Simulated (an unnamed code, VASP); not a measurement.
# Si64C: results and run times by method

The system is a supercell of composition Si64C with a charge of +1 per cell. A run at the HSE06 level (65 atoms, 1×1×1 shifted k mesh) took 94 s in the unnamed code, on one NVIDIA H100 GPU and 2 threads of an AMD EPYC 7R13 (Zen 3).

Cell: 65 atoms, edges of 10.866 Å, angles of 90°, 19.74 Å³ per atom. Single points with forces, populations and analysis of states, computed with the unnamed code. Settings: a 1×1×1 shifted k mesh; spin-polarised; symmetry off. Each run used one NVIDIA H100 GPU and 2 threads of an AMD EPYC 7R13 (Zen 3).

| Method | Basis | Gap (eV) | Largest force (eV/Å) | Net moment (μB) | Wall time |
| --- | --- | --- | --- | --- | --- |
| r²SCAN | PAW, 500 eV | 0.28 | 0.464 | 1.00 | 29 s |
| HSE06 | PAW, 420 eV | – | 0.612 | – | 94 s |

No ratio is drawn from the two times, since the runs differ in settings. At one k point in this cell, the results of HSE06 may be off.

The cell is the same as above. Single points with forces, stress and populations, computed with VASP 6.6.1. Settings: plane waves to 520 eV with PAW (C, Si); a 1×1×1 shifted k mesh; spin-polarised; symmetry off. Hardware for each run: one NVIDIA H100 GPU and 1 MPI rank on an AMD EPYC 7R13 (Zen 3).

| Method | Gap (eV) | Largest force (eV/Å) | Notes |
| --- | --- | --- | --- |
| PBEsol | none | 0.314 | also fields on a grid |
| r²SCAN | none | 0.472 |  |

r²SCAN includes a first step with PBE.

The HSE06 run was launched with `dft run in.yaml --threads 2 --pin off --max-ram 30400MiB --runs-dir r --events-out ev --progress --plain --backend cuda --devices 0, --max-vram 18GiB`.

Each time is the wall time of a single run on a host shared with other jobs, which makes it rough. Other jobs may have used the GPU too. The times of the unnamed code are those of a development build of December 2026. With spin, its times can include a search for a lower state. Gaps lie between the cell's highest filled and lowest empty level on the k mesh. The 1×1×1 mesh is coarse, and a denser one would cost more. Results belong to these settings; their convergence is not shown here.
